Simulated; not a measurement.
# Timings for CH4GaLi: HF and r²SCAN

CH4GaLi has 7 atoms, and is taken here as neutral and with spin multiplicity 1. A run at the r²SCAN-D4/def2-SVP level (75 basis functions) took 2.3 s, on 1 thread of an Arm Neoverse V1. Every run below took under ten seconds.

Neighbour distances include: Ga–C 1.96 Å, Li–Ga 2.99 Å, Li–C 1.91 Å, Ga–H 1.59 to 1.62 Å. Single points, run with an electronic-structure code. Hardware for each run: 1 thread of an Arm Neoverse V1.

| Method | Basis | Energy (hartree) | Wall time | Notes |
| --- | --- | --- | --- | --- |
| r²SCAN-D4 | def2-SVP (75 functions) | −1972.51515 | 2.3 s | no search from other starts |
| HF | STO-3G (32 functions) | −1947.86410 | 0.36 s |  |

No cost ratio is given, since the runs differ in settings.

The r²SCAN-D4/def2-SVP run was launched with `dft run input.yaml --threads 1 --pin off --max-ram 2610MiB --events-out events.jsonl --progress --plain --runs-dir runs`.

Each time is the wall time of a single run on a host shared with other jobs, which makes it rough. The program was a development build of December 2026, and later builds may differ in speed. Unless noted, its times include a search for a lower state from other starts. Results belong to these settings; their convergence is not shown here.
